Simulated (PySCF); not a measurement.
C4H7NO: results and run times by method

C4H7NO has 13 atoms, and is taken here with a charge of +1 and with spin multiplicity 2. A run at the B2PLYP/6-31G* level (98 basis functions) took 2.0 min in PySCF, on 1 thread of an Arm Neoverse V1. Every run below took under five minutes.

Neighbour distances include: C–O 1.21 Å, C–N 1.35 to 1.44 Å, C–C 1.52 to 1.54 Å, N–H 1.01 Å. Single points, computed with PySCF 2.14.0. Settings: unrestricted. Hardware for each run: 1 thread of an Arm Neoverse V1.

Method  Basis                  Energy (hartree)  Wall time  Notes
HF      3-21G (68 functions)   −282.99878        1.8 s
B3LYP   6-31G* (98 functions)  −286.28390        2.2 min
B2PLYP  6-31G* (98 functions)  −285.97080        2.0 min    6 frozen orbitals

With matching settings and hardware, B2PLYP/6-31G* took about as long as B3LYP/6-31G*. ⟨S²⟩ of the unrestricted determinant reaches 0.98, against 0.75 for a pure spin state.

The B2PLYP/6-31G* run was launched with:
    OMP_NUM_THREADS=1 python job.py

Each time is the wall time of a single run on a host shared with other jobs, which makes it rough. Results belong to these settings; their convergence is not shown here.
